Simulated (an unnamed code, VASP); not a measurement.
# Timings for B4Sb3P: PBE, HSE06 and more

The system is a crystal of composition B4Sb3P. A run at the HSE06 level (8 atoms, 4×4×4 k mesh) took 85 s in the unnamed code, on 4 threads of an Arm Neoverse V2.

Cell: 8 atoms, space group P-43m, edges of 5.069 Å, angles of 90°, 16.28 Å³ per atom. Single points with forces, stress and bands on a path, run with the unnamed code. Settings: no spin polarisation. Each one ran with 4 threads of an Arm Neoverse V2.
- PBE (plane waves to 420 eV with PAW; 6×6×6 mesh; also fields on a grid): 7.8 s; gap 0.82 eV, pressure 1.3 GPa, largest force 0.087 eV/Å
- r²SCAN (plane waves to 500 eV with PAW; 6×6×6 mesh): 7.8 s; gap 0.93 eV, pressure 0.0 GPa, largest force 0.001 eV/Å
- HSE06 (plane waves to 420 eV with PAW; 4×4×4 mesh): 85 s; gap 1.36 eV, pressure −1.5 GPa, largest force 0.038 eV/Å
- PBE0 (plane waves to 420 eV with PAW; 4×4×4 mesh): 86 s; gap 2.01 eV, pressure −1.6 GPa, largest force 0.049 eV/Å

No ratio to PBE is drawn for r²SCAN, HSE06 or PBE0, since the runs differ in settings.

Starting cell: 8 atoms, space group P-43m, edges of 5.088 Å, angles of 90°, 16.47 Å³ per atom. Relaxation of cell and atoms, run with VASP 6.6.1. Settings: plane waves to 550 eV with PAW (B, P, Sb); a 4×4×4 k mesh; no spin polarisation; r²SCAN. Result: relaxed volume 16.32 Å³/atom, gap 0.96 eV.

r²SCAN includes a first relaxation with PBE.

The HSE06 run was launched with `dft run input.yaml --threads 4 --pin off --max-ram 6451MiB --backend cpu --events-out ev --progress --plain --runs-dir out`.

Each time is the wall time of a single run on a host shared with other jobs, which makes it rough. The unnamed code was a development build of December 2026, and later builds may differ in speed. Gaps are read on the k mesh, which can miss the band edges. Results belong to these settings; their convergence is not shown here.
